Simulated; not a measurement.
# Si2HOF2: results and run times by method

Si2HOF2 has 6 atoms, and is taken here with a charge of +1 and with spin multiplicity 1. A run at the CCSD(T)/def2-SVP level (83 basis functions) took 2.8 s, on 2 threads of an Intel Xeon 6975P-C (Granite Rapids). Every run below took under ten seconds.

Neighbour distances: Si–Si 2.75 Å, Si–F 1.59 Å, Si–O 1.60 Å, O–H 0.97 Å. Single points, computed with an electronic-structure code. Each one ran with 2 threads of an Intel Xeon 6975P-C (Granite Rapids).
- MP2 (def2-TZVPP, 191 functions; 13 frozen orbitals): 3.0 s; energy −853.10991 hartree, correlation energy −0.91610 hartree
- CCSD(T) (def2-SVP, 83 functions; 13 frozen orbitals): 2.8 s; energy −852.35870 hartree, correlation energy −0.74697 hartree

No ratio is drawn from the two times, since the runs differ in settings.

Another geometry was used too. Neighbour distances: Si–Si 2.32 Å, Si–F 1.59 to 1.60 Å, Si–O 1.57 Å, O–H 0.97 Å. Single point, run with an electronic-structure code. Settings: def2-SVP (83 functions); no search from other starts. r²SCAN-D4 took 0.66 s on 2 threads of an Intel Xeon 6975P-C (Granite Rapids). Result: energy −853.70909 hartree, HOMO–LUMO gap 2.45 eV.

The CCSD(T)/def2-SVP run was launched with `dft run input.yaml --threads 2 --pin off --max-ram 4350MiB --events-out events.jsonl --progress --plain --runs-dir runs`.

Each time is the wall time of a single run on a host shared with other jobs, which makes it rough. The program was a development build of December 2026, and later builds may differ in speed. Unless noted, its times include a search for a lower state from other starts. The results hold for the settings shown, and need not be converged.
